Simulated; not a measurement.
# The cost of calculations on SiHOBrCl

SiHOBrCl (SMILES O[Si](Cl)Br) has 5 atoms, and is taken here as neutral and with spin multiplicity 4, which need not be its ground state. A run at the CCSD(T)/def2-SVP level (87 basis functions) took 2.7 min, on 1 thread of an Arm Neoverse V1. Every run below took under five minutes.

Neighbour distances: Si–Br 2.22 Å, Si–Cl 2.06 Å, Si–O 1.63 Å, O–H 0.96 Å. Single points, computed with an electronic-structure code. Settings: def2-SVP (87 functions); unrestricted. Each run used 1 thread of an Arm Neoverse V1.

| Method | Energy (hartree) | Correlation energy (hartree) | Wall time | Notes |
| --- | --- | --- | --- | --- |
| BLYP | −3398.90055 | – | 30 s |  |
| SVWN5 | −3392.18399 | – | 17 s |  |
| r²SCAN | −3398.80022 | – | 72 s |  |
| HF | −3395.51182 | – | 35 s |  |
| B3LYP | −3398.94255 | – | 47 s |  |
| PBE0 | −3398.24147 | – | 47 s |  |
| ωB97M-V | −3398.67235 | – | 3.4 min |  |
| B2PLYP | −3398.13833 | – | 64 s | 20 frozen orbitals |
| MP2 | −3396.11158 | −0.59976 | 42 s | 20 frozen orbitals |
| CCSD(T) | −3396.15561 | −0.64379 | 2.7 min | 20 frozen orbitals |

No ratio to BLYP is drawn for the higher levels, because of different settings or searches for a lower state. MP2 gives 93 % of the correlation energy of CCSD(T).

The CCSD(T) run was launched with `dft run input.yaml --threads 1 --pin off --max-ram 2610MiB --events-out events.jsonl --progress --plain --runs-dir runs`.

Times are wall-clock times, each measured once on a host shared with other jobs, which makes it rough. The program was a development build of December 2026, and later builds may differ in speed. Unless noted, its times include a search for a lower state from other starts. Results belong to these settings; their convergence is not shown here.
